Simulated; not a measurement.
# How long does PBE0 take for C2H6OS?

C2H6OS has 10 atoms, and is taken here with a charge of −1 and with spin multiplicity 2. A run at the PBE0-D4/STO-3G level (30 basis functions) needed 1.8 s, on 2 threads of an Intel Xeon 6975P-C (Granite Rapids).

Neighbour distances include: C–S 1.80 Å, C–O 1.41 Å, C–C 1.51 Å, S–H 1.34 Å. Single points with forces, run with an electronic-structure code. Settings: unrestricted. Hardware for each run: 2 threads of an Intel Xeon 6975P-C (Granite Rapids).

| Method | Basis | Energy (hartree) | Wall time |
| --- | --- | --- | --- |
| revPBE | def2-TZVP (166 functions) | −553.11023 | 5.5 s |
| PBE0-D4 | STO-3G (30 functions) | −546.16107 | 1.8 s |

No ratio is drawn from the two times, since the runs differ in settings.

The PBE0-D4/STO-3G run was launched with `dft run in.yaml --threads 2 --pin off --events-out ev --progress --plain --max-ram 4352MiB`.

Times are wall-clock times, each measured once on a shared host, where other jobs can slow it. The times of the program are those of a development build of December 2026. Unless noted, its times include a search for a lower state from other starts. The results hold for the settings shown, and need not be converged.
